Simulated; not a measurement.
# The cost of calculations on Si15C15Se

The system is a supercell of composition Si15C15Se with a charge of −1 per cell. A run at the HSE06 level (31 atoms, 1×1×1 shifted k mesh) finished in 41 s, on one NVIDIA H100 GPU and 2 threads of an AMD EPYC 7R13 (Zen 3), building on an earlier run. Every run below took under a minute.

Cell: 31 atoms, edges of 7.586 Å, angles of 109.5°, 10.84 Å³ per atom. Single points with forces, computed with an electronic-structure code. Settings: a 1×1×1 shifted k mesh; spin-polarised; total moment held. Hardware for each run: one NVIDIA H100 GPU and 2 threads of an AMD EPYC 7R13 (Zen 3).
- LDA (plane waves to 420 eV with PAW (an earlier set)): 8.2 s; gap 0.04 eV, largest force 0.286 eV/Å, net moment 1.00 μB
- PBE (plane waves to 550 eV with PAW (an earlier set)): 11 s; gap 0.07 eV, largest force 0.041 eV/Å, net moment 1.00 μB
- r²SCAN (plane waves to 500 eV with PAW (an earlier set)): 7.2 s; gap 0.31 eV, largest force 0.568 eV/Å, net moment 1.00 μB
- HSE06 (plane waves to 420 eV with PAW (an earlier set); started from an earlier run; also populations, field gradients and analysis of states): 41 s; largest force 0.528 eV/Å

No ratio to PBE is drawn for r²SCAN or HSE06, since the runs differ in settings. At one k point in this cell, the results of HSE06 may be off.

Each time is the wall time of a single run on a host shared with other jobs, which makes it rough. Other jobs may have used the GPU too. The times of the program are those of a development build of December 2026. With spin, its times can include a search for a lower state. Gaps lie between the cell's highest filled and lowest empty level on the k mesh. The 1×1×1 mesh is coarse, and a denser one would cost more. Results belong to these settings; their convergence is not shown here.
